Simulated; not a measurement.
# What HF and r²SCAN cost for Ga2SiH3F

Ga2SiH3F has 7 atoms, and is taken here as neutral and with spin multiplicity 1. A run at the r²SCAN-D4/def2-SVP level (111 basis functions) took 3.6 s, on 2 threads of an AMD EPYC 7R43 (Zen 3).

Neighbour distances: Ga–Si 2.70 Å, Ga–F 2.07 Å, Si–H 1.49 to 1.58 Å. No bond of normal length joins GaF and GaSiH3, which come within 2.30 Å. Single points, run with an electronic-structure code. Hardware for each run: 2 threads of an AMD EPYC 7R43 (Zen 3).
- r²SCAN-D4 (def2-SVP, 111 functions; no search from other starts): 3.6 s; energy −4240.12532 hartree, HOMO–LUMO gap 2.60 eV
- HF (STO-3G, 53 functions): 6.0 s; energy −4186.96888 hartree

No ratio is drawn from the two times, since the runs differ in settings.

The r²SCAN-D4/def2-SVP run was launched with `dft run input.yaml --threads 2 --pin off --max-ram 4350MiB --events-out events.jsonl --progress --plain --runs-dir runs`.

Times are wall-clock times, each measured once on a host shared with other jobs, which makes it rough. The times of the program are those of a development build of December 2026. Unless noted, its times include a search for a lower state from other starts. Results belong to these settings; their convergence is not shown here.
